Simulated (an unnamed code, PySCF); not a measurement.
# C5H10AlB at 3 levels of theory: results, times and hardware

C5H10AlB (SMILES BC1CC=[CH][AlH][CH2]1) has 17 atoms, and is taken here as neutral and with spin multiplicity 1.

Neighbour distances include: Al–C 1.96 to 2.00 Å, C–C 1.34 to 1.58 Å, B–C 1.55 Å, Al–H 1.54 Å. Single points, run with the unnamed code. Each one ran with 4 threads of an Arm Neoverse V1.
- r²SCAN-D4 (def2-SVP, 152 functions; no search from other starts): 3.3 s; energy −463.37017 hartree
- HF (STO-3G, 49 functions): 0.28 s; energy −456.21136 hartree

No ratio is drawn from the two times, since the runs differ in settings.

Another geometry was used too. Neighbour distances include: Al–C 1.97 to 1.98 Å, C–C 1.34 to 1.56 Å, B–C 1.57 Å, Al–H 1.54 Å. NMR calculation, run with PySCF 2.14.0 (with in-house routines). Settings: pcSseg-1 (176 functions); density fitting; PBE0. Result: mean C shielding 101.7 ppm, mean H shielding 27.04 ppm, HOMO–LUMO gap 5.32 eV.

The r²SCAN-D4/def2-SVP run was launched with `dft run input.yaml --threads 4 --pin off --max-ram 7830MiB --events-out events.jsonl --progress --plain --runs-dir runs`.

Each time is the wall time of a single run on a shared host, where other jobs can slow it. The unnamed code was a development build of December 2026, and later builds may differ in speed. Unless noted, its times include a search for a lower state from other starts. The results hold for the settings shown, and need not be converged.
